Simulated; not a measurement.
# PtI2: results and run times by method

The system is a crystal of composition PtI2. A relaxation of cell and atoms at the r²SCAN+rVV10 level (3 atoms, 12×12×4 k mesh) needed 3.8 min, on 2 threads of an Intel Xeon at 2.5 GHz (Skylake/Cascade Lake). Every run below took under five minutes.

Starting cell: 3 atoms, space group P-6m2, edges of 3.856, 3.856 and 7.098 Å, angles of 90°, 90° and 120°, 30.46 Å³ per atom. Relaxation of cell and atoms, run with an electronic-structure code. Further output: fields on a grid. Settings: plane waves to 500 eV with PAW; a 12×12×4 k mesh; no spin polarisation. r²SCAN+rVV10 took 3.8 min on 2 threads of an Intel Xeon at 2.5 GHz (Skylake/Cascade Lake). Result: relaxed volume 31.50 Å³/atom, no gap.

Starting cell: 3 atoms, space group P-6m2, edges of 2.801, 2.801 and 15.251 Å, angles of 90°, 90° and 120°, 34.55 Å³ per atom. Relaxation of cell and atoms, computed with an electronic-structure code. Settings: plane waves to 420 eV with PAW; a 9×9×2 k mesh; no spin polarisation. PBEsol took 4.4 min on 2 threads of an Intel Xeon at 2.5 GHz (Skylake/Cascade Lake). Result: relaxed volume 30.46 Å³/atom, no gap.

The r²SCAN+rVV10 run was launched with `dft run input.yaml --threads 2 --pin off --max-ram 2211MiB --backend cpu --events-out ev --progress --plain --runs-dir out`.

Times are wall-clock times, each measured once on a host shared with other jobs, which makes it rough. The program was a development build of December 2026, and later builds may differ in speed. Results belong to these settings; their convergence is not shown here.
